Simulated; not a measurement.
# The cost of calculations on C2H9BN2

C2H9BN2 (SMILES BNCCN) has 14 atoms, and is taken here as neutral and with spin multiplicity 1. A run at the CCSD(T)/def2-TZVPP level (281 basis functions) took 4.2 min, on 4 threads of an Arm Neoverse V2. Every run below took under five minutes.

Neighbour distances include: C–N 1.44 to 1.46 Å, B–N 1.38 Å, C–C 1.52 Å, N–H 1.01 Å. Single points, run with an electronic-structure code. Each one ran with 4 threads of an Arm Neoverse V2.

| Method | Basis | Energy (hartree) | Correlation energy (hartree) | HOMO–LUMO gap (eV) | Dipole (D) | Wall time | Notes |
| --- | --- | --- | --- | --- | --- | --- | --- |
| PBE-D4 | def2-TZVPP (281 functions) | −215.80510 | – | 5.22 | 3.55 | 3.0 s | also forces |
| r²SCAN-D4 | def2-TZVPP (281 functions) | −215.95963 | – | 5.87 | 3.48 | 5.5 s | also forces |
| PBE0-D4 | def2-TZVPP (281 functions) | −215.83448 | – | 7.57 | – | 3.7 s |  |
| ωB97M-V | def2-TZVPP (281 functions) | −215.98352 | – | 11.66 | 3.42 | 13 s | also forces |
| ωB97X-V | def2-TZVPP (281 functions) | −216.02956 | – | 12.06 | – | 9.5 s |  |
| B2PLYP | def2-TZVPP (281 functions) | −215.89941 | – | – | – | 8.0 s | 5 frozen orbitals |
| MP2 | def2-QZVPP (555 functions) | −215.61898 | −0.94052 | – | – | 40 s | 5 frozen orbitals |
| CCSD(T) | def2-TZVPP (281 functions) | −215.63316 | −0.96527 | – | – | 4.2 min | 5 frozen orbitals |

At the same numerical settings on the same kind of machine, r²SCAN-D4/def2-TZVPP took about 1.9 times as long as PBE-D4/def2-TZVPP, and ωB97M-V/def2-TZVPP about 4.4 times. No ratio to PBE-D4/def2-TZVPP is drawn for the other higher levels, since the runs differ in settings.

The CCSD(T)/def2-TZVPP run was launched with `dft run in.yaml --threads 4 --pin off --events-out ev --progress --plain --max-ram 10444MiB`.

Times are wall-clock times, each measured once on a host shared with other jobs, which makes it rough. The program was a development build of December 2026, and later builds may differ in speed. Unless noted, its times include a search for a lower state from other starts. The results hold for the settings shown, and need not be converged.
